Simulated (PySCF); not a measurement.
# How long does PBE0 take for C4F6O3?

C4F6O3 (SMILES O=C(OC(=O)C(F)(F)F)C(F)(F)F) has 13 atoms, and is taken here as neutral and with spin multiplicity 1. A run at the PBE0/def2-SVP level (182 basis functions) needed 14 s in PySCF, on 1 thread of an Arm Neoverse V2. Every run below took under a minute.

Neighbour distances: C–F 1.33 Å, C–O 1.18 to 1.37 Å, C–C 1.56 Å. Single points, run with PySCF 2.14.0 (with in-house routines). Settings: density fitting. Each one ran with 1 thread of an Arm Neoverse V2.

| Method | Basis | Energy (hartree) | HOMO–LUMO gap (eV) | Dipole (D) | Wall time | Notes |
| --- | --- | --- | --- | --- | --- | --- |
| r²SCAN | cc-pVDZ (182 functions) | −976.79914 | 4.47 | 1.27 | 24 s | continuum solvent, chloroform |
| PBE0 | def2-SVP (182 functions) | −975.45964 | 6.82 | 1.28 | 14 s | continuum solvent, dimethylsulfoxide |

No ratio is drawn from the two times, since the runs differ in settings.

Each time is the wall time of a single run on a host shared with other jobs, which makes it rough. The results hold for the settings shown, and need not be converged.
